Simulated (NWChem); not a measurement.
# CH4BClFSb at 2 levels of theory: results, times and hardware

CH4BClFSb (SMILES C[B](F)[SbH][Cl]) has 9 atoms, and is taken here as neutral and with spin multiplicity 1. A run at the r²SCAN/def2-SVP level (106 basis functions) finished in 47 s in NWChem, on 1 thread of an Intel Xeon Platinum 8375C (Ice Lake).

Neighbour distances include: Sb–Cl 2.37 Å, B–Sb 2.29 Å, B–F 1.33 Å, B–C 1.55 Å. Single points with forces, computed with NWChem 7.3.0. Each run used 1 thread of an Intel Xeon Platinum 8375C (Ice Lake).

| Method | Basis | Energy (hartree) | HOMO–LUMO gap (eV) | Dipole (D) | Wall time | Notes |
| --- | --- | --- | --- | --- | --- | --- |
| r²SCAN | def2-SVP (106 functions) | −865.45057 | – | 1.82 | 47 s | core potential |
| HF | 3-21G (79 functions) | −6906.48699 | 10.88 | 2.71 | 17 s |  |

No ratio is drawn from the two times, since the runs differ in settings.

The r²SCAN/def2-SVP run was launched with `nwchem ch4bclfsb.nw > ch4bclfsb.out`.

Times are wall-clock times, each measured once on a shared host, where other jobs can slow it. Results belong to these settings; their convergence is not shown here.
